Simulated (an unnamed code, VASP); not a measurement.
The cost of calculations on Lu2GaN3

The system is a crystal of composition Lu2GaN3. A relaxation of cell and atoms at the r²SCAN+rVV10 level (6 atoms, 8×8×8 k mesh) finished in 6.2 min in the unnamed code, on 2 threads of an Arm Neoverse V1.

Starting cell: 6 atoms, space group Imm2, edges of 6.017 Å, angles of 146.7°, 59.3° and 132.5°, 14.60 Å³ per atom. Relaxation of cell and atoms, run with the unnamed code. Further output: fields on a grid. Settings: plane waves to 500 eV with PAW; an 8×8×8 k mesh; no spin polarisation. r²SCAN+rVV10 took 6.2 min on 2 threads of an Arm Neoverse V1. Result: relaxed volume 14.64 Å³/atom, gap 2.25 eV.

The cell is the same as at the start above. Single point with forces and stress, computed with VASP 6.6.1. Settings: plane waves to 600 eV with PAW (Ga_d, Lu, N); an 8×8×8 k mesh; no spin polarisation; PBEsol. Result: gap 1.81 eV, pressure 0.4 GPa, largest force 0.070 eV/Å.

The r²SCAN+rVV10 run was launched with:
    dft run input.yaml --threads 2 --pin off --max-ram 2211MiB --backend cpu --events-out ev --progress --plain --runs-dir out

Times are wall-clock times, each measured once on a shared host, where other jobs can slow it. The unnamed code was a development build of December 2026, and later builds may differ in speed. Gaps are read on the k mesh, which can miss the band edges. Results belong to these settings; their convergence is not shown here.
